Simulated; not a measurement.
# How long does CCSD(T) take for CHGeO?

CHGeO has 4 atoms, and is taken here with a charge of +1 and with spin multiplicity 1. A run at the CCSD(T)/def2-TZVPP level (124 basis functions) finished in 45 s, on 1 thread of an AMD EPYC (Zen 3).

Neighbour distances: Ge–O 2.22 Å, C–O 1.14 Å, Ge–H 1.65 Å. Single points, run with an electronic-structure code. Hardware for each run: 1 thread of an AMD EPYC (Zen 3).

| Method | Basis | Energy (hartree) | Wall time | Notes |
| --- | --- | --- | --- | --- |
| r²SCAN-D4 | def2-SVP (65 functions) | −2190.12455 | 2.9 s | no search from other starts |
| HF | STO-3G (29 functions) | −2163.26971 | 0.48 s |  |

No cost ratio is given, since the runs differ in settings.

Another geometry was used too. Neighbour distances: Ge–O 2.32 Å, C–O 1.15 Å, Ge–H 1.60 Å. Single point, run with an electronic-structure code. Settings: def2-TZVPP (124 functions). CCSD(T) (11 frozen orbitals) took 45 s on 1 thread of an AMD EPYC (Zen 3). Result: energy −2189.01519 hartree, correlation energy −0.59095 hartree.

The CCSD(T)/def2-TZVPP run was launched with `dft run input.yaml --threads 1 --pin off --max-ram 2610MiB --events-out events.jsonl --progress --plain --runs-dir runs`.

Each time is the wall time of a single run on a host shared with other jobs, which makes it rough. The times of the program are those of a development build of December 2026. Unless noted, its times include a search for a lower state from other starts. Results belong to these settings; their convergence is not shown here.
